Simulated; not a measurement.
# How long does r²SCAN take for C6H7F3?

C6H7F3 (SMILES C=C1C(F)C(F)C1CF) has 16 atoms, and is taken here as neutral and with spin multiplicity 1. A run at the r²SCAN-D4/def2-SVP level (161 basis functions) needed 1.9 s, on 4 threads of an Arm Neoverse V2. Every run below took under ten seconds.

Neighbour distances: C–F 1.37 Å, C–C 1.31 to 1.54 Å, C–H 1.08 to 1.10 Å. Single points, computed with an electronic-structure code. Hardware for each run: 4 threads of an Arm Neoverse V2.

| Method | Basis | Energy (hartree) | Wall time | Notes |
| --- | --- | --- | --- | --- |
| r²SCAN-D4 | def2-SVP (161 functions) | −531.64529 | 1.9 s | no search from other starts |
| HF | STO-3G (52 functions) | −522.56429 | 0.20 s |  |

No cost ratio is given, since the runs differ in settings.

The r²SCAN-D4/def2-SVP run was launched with `dft run input.yaml --threads 4 --pin off --max-ram 7830MiB --events-out events.jsonl --progress --plain --runs-dir runs`.

Times are wall-clock times, each measured once on a shared host, where other jobs can slow it. The times of the program are those of a development build of December 2026. Unless noted, its times include a search for a lower state from other starts. Results belong to these settings; their convergence is not shown here.
